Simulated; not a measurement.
# C5H7NOSe at 2 levels of theory: results, times and hardware

C5H7NOSe (SMILES CC1(C#N)C[Se]CO1) has 15 atoms, and is taken here as neutral and with spin multiplicity 1. A run at the r²SCAN-D4/def2-SVP level (165 basis functions) took 2.1 s, on 4 threads of an Arm Neoverse V2. Every run below took under ten seconds.

Neighbour distances include: C–Se 1.97 to 2.01 Å, C–O 1.38 to 1.42 Å, C–N 1.14 Å, C–C 1.46 to 1.54 Å. Single points, run with an electronic-structure code. Each one ran with 4 threads of an Arm Neoverse V2.
- r²SCAN-D4 (def2-SVP, 165 functions; no search from other starts): 2.1 s; energy −2725.51213 hartree
- HF (STO-3G, 60 functions): 0.28 s; energy −2692.24522 hartree

No ratio is drawn from the two times, since the runs differ in settings.

The r²SCAN-D4/def2-SVP run was launched with `dft run input.yaml --threads 4 --pin off --max-ram 7830MiB --events-out events.jsonl --progress --plain --runs-dir runs`.

Each time is the wall time of a single run on a shared host, where other jobs can slow it. The program was a development build of December 2026, and later builds may differ in speed. Unless noted, its times include a search for a lower state from other starts. The results hold for the settings shown, and need not be converged.
